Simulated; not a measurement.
The cost of calculations on C5H8BN

C5H8BN (SMILES CC1=CBC(N)=C1) has 15 atoms, and is taken here as neutral and with spin multiplicity 1. A run at the r²SCAN-D4/def2-SVP level (138 basis functions) needed 1.6 s, on 2 threads of an Intel Xeon 6975P-C (Granite Rapids). Every run below took under ten seconds.

Neighbour distances include: C–N 1.36 Å, C–C 1.35 to 1.49 Å, B–C 1.52 to 1.62 Å, N–H 1.01 Å. Single points, computed with an electronic-structure code. Each one ran with 2 threads of an Intel Xeon 6975P-C (Granite Rapids).

Method     Basis                     Energy (hartree)  HOMO–LUMO gap (eV)  Wall time  Notes
r²SCAN-D4  def2-SVP (138 functions)  −274.53328        1.37                1.6 s      no search from other starts
HF         STO-3G (43 functions)     −269.72237        –                   0.20 s

No ratio is drawn from the two times, since the runs differ in settings.

The r²SCAN-D4/def2-SVP run was launched with:
    dft run input.yaml --threads 2 --pin off --max-ram 5220MiB --events-out events.jsonl --progress --plain --runs-dir runs

Times are wall-clock times, each measured once on a shared host, where other jobs can slow it. The times of the program are those of a development build of December 2026. Unless noted, its times include a search for a lower state from other starts. Results belong to these settings; their convergence is not shown here.
